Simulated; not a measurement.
Timings for SnH3S3Cl: BLYP, CCSD(T) and more

SnH3S3Cl (SMILES [SH][Sn]([SH])([SH])[Cl]) has 8 atoms, and is taken here as neutral and with spin multiplicity 1. A run at the CCSD(T)/def2-TZVPP level (260 basis functions) took 5.5 min, on 4 threads of an Intel Xeon at 2.5 GHz. Every run below took under ten minutes.

Neighbour distances: Sn–Cl 2.32 Å, Sn–S 2.38 to 2.39 Å, S–H 1.34 to 1.35 Å. Single points, computed with an electronic-structure code. Settings: core potential. Hardware for each run: 4 threads of an Intel Xeon at 2.5 GHz.

Method      Basis                       Energy (hartree)  Correlation energy (hartree)  HOMO–LUMO gap (eV)  Dipole (D)  Wall time  Notes
BLYP-D4     def2-TZVPP (260 functions)  −1871.02839       –                             3.37                –           7.5 s
revPBE-D4   def2-TZVPP (260 functions)  −1870.84210       –                             3.51                –           7.0 s
B97M-V      def2-TZVPP (260 functions)  −1870.65659       –                             4.15                –           20 s
r²SCAN-D4   def2-TZVPP (260 functions)  −1871.05064       –                             3.93                1.74        14 s       also forces
HSE06-D4    def2-TZVPP (260 functions)  −1870.49327       –                             4.80                –           13 s
PBE0-D4     def2-TZVPP (260 functions)  −1870.52483       –                             5.57                –           14 s
r²SCAN0-D4  def2-TZVPP (260 functions)  −1871.00545       –                             5.85                –           16 s
B2PLYP      def2-TZVPP (260 functions)  −1870.35333       –                             –                   –           17 s       24 frozen orbitals
MP2         def2-QZVPP (452 functions)  −1868.75406       −1.31890                      –                   –           43 s       24 frozen orbitals
RPA@PBE     def2-TZVPP (260 functions)  −1868.96296       −1.65211                      –                   –           12 s       24 frozen orbitals
CCSD(T)     def2-TZVPP (260 functions)  −1868.52594       −1.13979                      –                   –           5.5 min    24 frozen orbitals

On like hardware and at like settings, B2PLYP/def2-TZVPP took about 2.2 times as long as BLYP-D4/def2-TZVPP, RPA@PBE/def2-TZVPP about 1.6 times and CCSD(T)/def2-TZVPP about 44 times. No ratio to BLYP-D4/def2-TZVPP is drawn for r²SCAN-D4/def2-TZVPP or MP2/def2-QZVPP, since the runs differ in settings.

The CCSD(T)/def2-TZVPP run was launched with:
    dft run in.yaml --threads 4 --pin off --events-out ev --progress --plain --max-ram 10444MiB

Each time is the wall time of a single run on a shared host, where other jobs can slow it. The times of the program are those of a development build of December 2026. Unless noted, its times include a search for a lower state from other starts. Results belong to these settings; their convergence is not shown here.
